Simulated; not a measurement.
# The cost of calculations on SiNO

SiNO has 3 atoms, and is taken here with a charge of +1 and with spin multiplicity 1. A run at the CCSD(T)/def2-QZVPP level (184 basis functions) took 24 s, on 1 thread of an Arm Neoverse V2.

Neighbour distances: Si–O 1.51 Å, Si–N 1.64 Å. Single points, run with an electronic-structure code.

| Method | Basis | Energy (hartree) | Correlation energy (hartree) | Wall time | Hardware | Notes |
| --- | --- | --- | --- | --- | --- | --- |
| PBE | cc-pVDZ (46 functions) | −418.66491 | – | 2.6 s | 1 thread, AMD EPYC 9R45 (Zen 5) | unrestricted |
| revPBE | cc-pVDZ (46 functions) | −418.85762 | – | 2.8 s | 1 thread, AMD EPYC 9R45 (Zen 5) | unrestricted |
| B97M-V | cc-pVDZ (46 functions) | −418.83419 | – | 12 s | 1 thread, AMD EPYC 9R45 (Zen 5) | unrestricted |
| r²SCAN | cc-pVDZ (46 functions) | −418.85302 | – | 6.0 s | 1 thread, AMD EPYC 9R45 (Zen 5) | unrestricted; also forces |
| HF | cc-pVDZ (46 functions) | −417.75744 | – | 0.90 s | 1 thread, AMD EPYC 9R45 (Zen 5) | unrestricted |
| B3LYP | cc-pVDZ (46 functions) | −418.95336 | – | 2.0 s | 1 thread, AMD EPYC 9R45 (Zen 5) | unrestricted |
| PBE0 | cc-pVDZ (46 functions) | −418.66859 | – | 1.7 s | 1 thread, AMD EPYC 9R45 (Zen 5) | unrestricted; also forces |
| ωB97M-V | cc-pVDZ (46 functions) | −418.88075 | – | 7.0 s | 1 thread, AMD EPYC 9R45 (Zen 5) | unrestricted; also forces |
| B2PLYP | cc-pVDZ (46 functions) | −418.71154 | – | 3.2 s | 1 thread, AMD EPYC 9R45 (Zen 5) | 7 frozen orbitals; unrestricted |
| MP2 | 6-31G* (49 functions) | −418.10765 | −0.36789 | 2.0 s | 1 thread, AMD EPYC 9R45 (Zen 5) | 7 frozen orbitals; unrestricted |
| RPA@PBE | cc-pVDZ (46 functions) | −418.33239 | −0.64779 | 3.5 s | 1 thread, AMD EPYC 9R45 (Zen 5) | 7 frozen orbitals; unrestricted |
| CCSD(T) | cc-pVDZ (46 functions) | −418.13372 | −0.44260 | 0.57 s | 1 thread, AMD EPYC 9R45 (Zen 5) | 7 frozen orbitals |
| CCSD(T) | def2-QZVPP (184 functions) | −418.34269 | −0.56492 | 24 s | 1 thread, Arm Neoverse V2 | 7 frozen orbitals |
| CCSDT(Q) | cc-pVDZ (46 functions) | −418.15437 | −0.46324 | 9.5 s | 1 thread, AMD EPYC 9R45 (Zen 5) | 7 frozen orbitals |

No ratio to PBE/cc-pVDZ is drawn for the higher levels, because of different hardware or settings or searches for a lower state. ⟨S²⟩ of the unrestricted determinant reaches 1.02, against 0.00 for a pure spin state. CCSDT(Q)/cc-pVDZ lies 20.65 millihartree below CCSD(T)/cc-pVDZ. The T1 diagnostic reaches 0.094, so coupled cluster is less dependable here than usual.

The CCSD(T)/def2-QZVPP run was launched with `dft run in.yaml --threads 1 --pin off --events-out ev --progress --plain --max-ram 2393MiB`.

Times are wall-clock times, each measured once on a host shared with other jobs, which makes it rough. The program was a development build of December 2026, and later builds may differ in speed. Unless noted, its times include a search for a lower state from other starts. Results belong to these settings; their convergence is not shown here.
